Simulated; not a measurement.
# What PBE and HSE06 cost for ZnSiP2

The system is a crystal of composition ZnSiP2. A run at the HSE06 level (8 atoms, 4×2×4 k mesh) finished in 42 s, on one NVIDIA H100 GPU and 2 threads of an AMD EPYC 7R13 (Zen 3). Every run below took under five minutes.

Cell: 8 atoms, space group Pmn2_1, edges of 3.779, 7.572 and 5.329 Å, angles of 90°, 19.06 Å³ per atom. Single points with forces, stress and bands on a path, run with an electronic-structure code. Settings: no spin polarisation.

| Method | Basis | k mesh | Gap (eV) | Pressure (GPa) | Largest force (eV/Å) | Wall time | Hardware | Notes |
| --- | --- | --- | --- | --- | --- | --- | --- | --- |
| PBE | PAW, 420 eV | 8×4×6 | none | 2.0 | 0.105 | 23 s | 2 threads, AMD EPYC 7R13 (Zen 3) |  |
| r²SCAN | PAW, 500 eV | 8×4×6 | none | 0.0 | 0.042 | 31 s | 2 threads, AMD EPYC 7R13 (Zen 3) |  |
| HSE06 | PAW, 420 eV | 4×2×4 | 0.22 | 1.0 | 0.246 | 42 s | 1 × NVIDIA H100 + 2 threads, AMD EPYC 7R13 (Zen 3) | also fields on a grid |

No ratio to PBE is drawn for r²SCAN or HSE06, since the runs differ in hardware or settings.

Starting cell: 8 atoms, space group Pmn2_1, edges of 3.813, 7.626 and 5.360 Å, angles of 90°, 19.48 Å³ per atom. Relaxation of cell and atoms, computed with an electronic-structure code. Further output: fields on a grid. Settings: plane waves to 500 eV with PAW; a 6×4×4 k mesh; no spin polarisation. r²SCAN took 77 s on 2 threads of an AMD EPYC 7R13 (Zen 3). Result: relaxed volume 19.06 Å³/atom, no gap.

The r²SCAN (relaxation) run was launched with `dft run input.yaml --threads 2 --pin off --max-ram 20275MiB --backend cpu --events-out ev --progress --plain --runs-dir out`.

Each time is the wall time of a single run on a host shared with other jobs, which makes it rough. Other jobs may have used the GPU too. The times of the program are those of a development build of December 2026. Gaps are read on the k mesh, which can miss the band edges. Results belong to these settings; their convergence is not shown here.
